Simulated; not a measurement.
# How long does HSE06 take for Zr8O17?

The system is a supercell of composition Zr8O17 with a charge of −2 per cell. A run at the HSE06 level (25 atoms, 1×1×1 shifted k mesh) finished in 15 s, on 8 threads of an Arm Neoverse V1. Every run below took under a minute.

Cell: 25 atoms, edges of 7.511, 6.818 and 7.376 Å, angles of 63.8°, 65.7° and 61.7°, 11.54 Å³ per atom. Single points with forces, computed with an electronic-structure code. Settings: no spin polarisation. Hardware for each run: 8 threads of an Arm Neoverse V1.

| Method | Basis | k mesh | Gap (eV) | Largest force (eV/Å) | Wall time |
| --- | --- | --- | --- | --- | --- |
| PBE | PAW (an earlier set), 420 eV | 2×2×2 shifted | 3.09 | 0.470 | 4.2 s |
| r²SCAN | PAW (an earlier set), 500 eV | 1×1×1 shifted | 3.69 | 0.095 | 2.6 s |
| HSE06 | PAW (an earlier set), 420 eV | 1×1×1 shifted | 4.80 | 0.317 | 15 s |

No ratio to PBE is drawn for r²SCAN or HSE06, since the runs differ in settings.

The HSE06 run was launched with `dft run input.yaml --threads 8 --pin off --max-ram 18841MiB --backend cpu --events-out ev --progress --plain --runs-dir out`.

Each time is the wall time of a single run on a host shared with other jobs, which makes it rough. The times of the program are those of a development build of December 2026. Gaps lie between the cell's highest filled and lowest empty level on the k mesh. The 1×1×1 mesh is coarse, and a denser one would cost more. Results belong to these settings; their convergence is not shown here.
